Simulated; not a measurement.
# The cost of calculations on GaBNH2F

GaBNH2F (SMILES FB=[N][GaH2]) has 6 atoms, and is taken here as neutral and with spin multiplicity 1. A run at the CCSD(T)/def2-TZVP level (153 basis functions) needed 98 s, on 1 thread of an Intel Xeon at 2.5 GHz (Skylake/Cascade Lake).

Neighbour distances: Ga–N 1.81 Å, B–F 1.28 Å, B–N 1.27 Å, Ga–H 1.55 Å. Single points, run with an electronic-structure code. Hardware for each run: 1 thread of an Intel Xeon at 2.5 GHz (Skylake/Cascade Lake).
- r²SCAN-D4 (def2-SVP, 84 functions; no search from other starts): 5.4 s; energy −2105.08244 hartree, HOMO–LUMO gap 4.80 eV
- HF (STO-3G, 35 functions): 1.2 s; energy −2078.26949 hartree

No ratio is drawn from the two times, since the runs differ in settings. A busy host probably lengthened the run of r²SCAN-D4/def2-SVP.

Another geometry was used too. Neighbour distances: Ga–N 1.82 Å, B–F 1.29 Å, B–N 1.26 Å, Ga–H 1.57 Å. Single point, computed with an electronic-structure code. Settings: def2-TZVP (153 functions). CCSD(T) (12 frozen orbitals) took 98 s on 1 thread of an Intel Xeon at 2.5 GHz (Skylake/Cascade Lake). Result: energy −2103.92501 hartree, correlation energy −0.78941 hartree.

The CCSD(T)/def2-TZVP run was launched with `dft run input.yaml --threads 1 --pin off --max-ram 2610MiB --events-out events.jsonl --progress --plain --runs-dir runs`.

Each time is the wall time of a single run on a shared host, where other jobs can slow it. The program was a development build of December 2026, and later builds may differ in speed. Unless noted, its times include a search for a lower state from other starts. The results hold for the settings shown, and need not be converged.
